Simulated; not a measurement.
# What PBE and B2PLYP cost for ScF2

ScF2 has 3 atoms, and is taken here as neutral and with spin multiplicity 4, which need not be its ground state. A run at the B2PLYP/def2-TZVP level (107 basis functions) needed 34 s, on 1 thread of an AMD EPYC 7R13 (Zen 3).

Neighbour distances: Sc–F 2.04 Å. Single points, run with an electronic-structure code. Settings: def2-TZVP (107 functions); unrestricted. Hardware for each run: 1 thread of an AMD EPYC 7R13 (Zen 3).

| Method | Energy (hartree) | Wall time | Notes |
| --- | --- | --- | --- |
| PBE | −959.99760 | 27 s |  |
| r²SCAN | −960.29183 | 58 s |  |
| B3LYP | −960.42087 | 13 s |  |
| PBE0 | −960.01953 | 24 s |  |
| ωB97M-V | −960.30063 | 1.9 min |  |
| B2PLYP | −960.06018 | 34 s | 11 frozen orbitals |

No ratio to PBE is drawn for the higher levels, because of searches for a lower state.

Neighbour distances at the start: Sc–F 0.90 to 1.96 Å. Geometry optimisation, run with an electronic-structure code. Settings: def2-SVP (59 functions); unrestricted. PBE0 took 3.7 min on one NVIDIA H100 GPU and 1 thread of an AMD EPYC 7R13 (Zen 3). Result: energy −959.67458 hartree, dipole 2.71 D.

The B2PLYP/def2-TZVP run was launched with `dft run in.yaml --threads 1 --pin off --events-out ev --progress --plain --max-ram 5632MiB --backend cpu`.

Times are wall-clock times, each measured once on a shared host, where other jobs can slow it. Other jobs may have used the GPU too. The times of the program are those of a development build of December 2026. Unless noted, its times include a search for a lower state from other starts. Results belong to these settings; their convergence is not shown here.
